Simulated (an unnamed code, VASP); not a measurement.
# What PBE and HSE06 cost for ZnGeSb2

The system is a crystal of composition ZnGeSb2. A run at the HSE06 level (4 atoms, 4×4×4 k mesh) finished in 42 s in the unnamed code, on 4 threads of an Arm Neoverse V1.

Cell: 4 atoms, space group R3m, edges of 7.466 Å, angles of 33.8°, 28.68 Å³ per atom. Single points with forces and stress, run with the unnamed code. Settings: no spin polarisation.
- PBE (plane waves to 420 eV with PAW; 6×6×6 mesh): 3.1 s on 4 threads of an Arm Neoverse V1; no gap, pressure 1.8 GPa, largest force 0.115 eV/Å
- r²SCAN (plane waves to 500 eV with PAW; 8×8×8 mesh; also bands on a path): 44 s on 2 threads of an Arm Neoverse V1; no gap, pressure −0.1 GPa, largest force 0.077 eV/Å
- HSE06 (plane waves to 420 eV with PAW; 4×4×4 mesh): 42 s on 4 threads of an Arm Neoverse V1; no gap, pressure 0.5 GPa, largest force 0.240 eV/Å

No ratio to PBE is drawn for r²SCAN or HSE06, since the runs differ in hardware or settings.

Starting cell: 4 atoms, space group R3m, edges of 7.413 Å, angles of 33.9°, 28.21 Å³ per atom. Relaxation of cell and atoms, computed with VASP 6.6.1. Settings: plane waves to 550 eV with PAW (Ge_d, Sb, Zn); a 6×6×6 k mesh; no spin polarisation; r²SCAN+rVV10. Result: relaxed volume 28.36 Å³/atom, no gap.

r²SCAN+rVV10 includes a first relaxation with PBE.

The HSE06 run was launched with `dft run input.yaml --threads 4 --pin off --max-ram 3686MiB --backend cpu --events-out ev --progress --plain --runs-dir out`.

Times are wall-clock times, each measured once on a host shared with other jobs, which makes it rough. The times of the unnamed code are those of a development build of December 2026. Results belong to these settings; their convergence is not shown here.
